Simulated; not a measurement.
# C4H6SSeSi at 3 levels of theory: results, times and hardware

C4H6SSeSi (SMILES [SiH3]Sc1cc[se]c1) has 13 atoms, and is taken here as neutral and with spin multiplicity 1. A run at the CCSD(T)/def2-SVP level (154 basis functions) needed 47 s, on 4 threads of an Arm Neoverse V1. Every run below took under a minute.

Neighbour distances include: C–Se 1.87 Å, Si–S 2.16 Å, C–S 1.80 Å, C–C 1.37 to 1.44 Å. Single points, computed with an electronic-structure code. Each one ran with 4 threads of an Arm Neoverse V1.
- MP2 (def2-TZVPP, 340 functions; 23 frozen orbitals): 15 s; energy −3242.54861 hartree, correlation energy −1.21374 hartree
- CCSD(T) (def2-SVP, 154 functions; 23 frozen orbitals): 47 s; energy −3241.71061 hartree, correlation energy −1.08640 hartree

No cost ratio is given, since the runs differ in settings.

Another geometry was used too. Neighbour distances include: C–Se 1.85 to 1.86 Å, Si–S 2.15 Å, C–S 1.77 Å, C–C 1.35 to 1.42 Å. Single point, run with an electronic-structure code. Settings: def2-SVP (154 functions); no search from other starts. r²SCAN-D4 took 2.6 s on 4 threads of an Arm Neoverse V1. Result: energy −3244.49714 hartree.

The CCSD(T)/def2-SVP run was launched with `dft run input.yaml --threads 4 --pin off --max-ram 7830MiB --events-out events.jsonl --progress --plain --runs-dir runs`.

Each time is the wall time of a single run on a host shared with other jobs, which makes it rough. The times of the program are those of a development build of December 2026. Unless noted, its times include a search for a lower state from other starts. The results hold for the settings shown, and need not be converged.
